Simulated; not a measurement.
# Timings for Si2N2H6: PBE, PBE0 and more

Si2N2H6 has 10 atoms, and is taken here as neutral and with spin multiplicity 3, which need not be its ground state. A run at the PBE0-D4/def2-TZVP level (172 basis functions) needed 14 s, on 2 threads of an Arm Neoverse V2. Every run below took under a minute.

Neighbour distances: Si–Si 2.56 Å, Si–N 1.76 Å, Si–H 1.51 Å, N–H 1.02 Å. Single points, run with an electronic-structure code. Settings: def2-TZVP (172 functions); unrestricted; no search from other starts. Each one ran with 2 threads of an Arm Neoverse V2.

| Method | Energy (hartree) | Wall time | Notes |
| --- | --- | --- | --- |
| PBE-D4 | −691.64364 | 5.5 s | started from an earlier run |
| r²SCAN-D4 | −691.95466 | 12 s | started from an earlier run |
| PBE0-D4 | −691.68607 | 14 s |  |

No ratio to PBE-D4 is drawn for r²SCAN-D4 or PBE0-D4, because of different settings or a start from an earlier run.

The PBE0-D4 run was launched with `dft run in.yaml --threads 2 --pin off --events-out ev --progress --plain --max-ram 4352MiB`.

Each time is the wall time of a single run on a shared host, where other jobs can slow it. The program was a development build of December 2026, and later builds may differ in speed. Results belong to these settings; their convergence is not shown here.
